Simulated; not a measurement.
# What PBE and r²SCAN cost for Be7Te

The system is a crystal of composition Be7Te. A run at the r²SCAN level (16 atoms, 12×12×4 k mesh) needed 1.7 min, on 1 thread of an Intel Xeon at 2.7 GHz.

Cell: 16 atoms, space group P-3, edges of 3.883, 3.883 and 14.252 Å, angles of 90°, 90° and 120°, 11.63 Å³ per atom. Single points with forces and stress, run with an electronic-structure code. Settings: no spin polarisation. Each run used 1 thread of an Intel Xeon at 2.7 GHz.
- PBE (plane waves to 420 eV with PAW; 6×6×2 mesh): 9.3 s; no gap, pressure 0.0 GPa, largest force 0.031 eV/Å
- r²SCAN (plane waves to 500 eV with PAW; 12×12×4 mesh): 1.7 min; no gap, pressure 0.0 GPa, largest force 0.119 eV/Å

No cost ratio is given, since the runs differ in settings.

The r²SCAN run was launched with `dft run input.yaml --threads 1 --pin off --max-ram 2560MiB --backend cpu --events-out ev --progress --plain --runs-dir out`.

Each time is the wall time of a single run on a host shared with other jobs, which makes it rough. The program was a development build of December 2026, and later builds may differ in speed. The results hold for the settings shown, and need not be converged.
